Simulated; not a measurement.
# How long does MP2 take for Cs5H6?

Cs5H6 has 11 atoms, and is taken here with a charge of −1 and with spin multiplicity 1. A run at the MP2/def2-TZVPD level (214 basis functions) needed 3.0 s, on 4 threads of an Arm Neoverse V2, building on an earlier run. Every run below took under a minute.

Neighbour distances: Cs–Cs 4.26 to 5.79 Å, Cs–H 2.84 to 3.25 Å. Single points, run with an electronic-structure code. Settings: def2-TZVPD (214 functions); no search from other starts; core potential; started from an earlier run. Each run used 4 threads of an Arm Neoverse V2.

| Method | Energy (hartree) | Correlation energy (hartree) | HOMO–LUMO gap (eV) | Wall time | Notes |
| --- | --- | --- | --- | --- | --- |
| PBE-D4 | −104.35748 | – | 1.32 | 7.0 s | also forces |
| r²SCAN-D4 | −104.36678 | – | 1.72 | 10 s |  |
| LC-ωPBE | −104.45427 | – | 5.24 | 6.0 s |  |
| PBE0-D4 | −104.32446 | – | 2.46 | 6.5 s |  |
| PBE-QIDH | −103.98589 | – | – | 10 s | no frozen orbitals |
| MP2 | −103.33727 | −0.67881 | – | 3.0 s | no frozen orbitals |

No ratio to PBE-D4 is drawn for the higher levels, since the runs differ in settings.

The MP2 run was launched with `dft run in.yaml --threads 4 --pin off --events-out ev --progress --plain --max-ram 3916MiB`.

Each time is the wall time of a single run on a host shared with other jobs, which makes it rough. The program was a development build of December 2026, and later builds may differ in speed. Results belong to these settings; their convergence is not shown here.
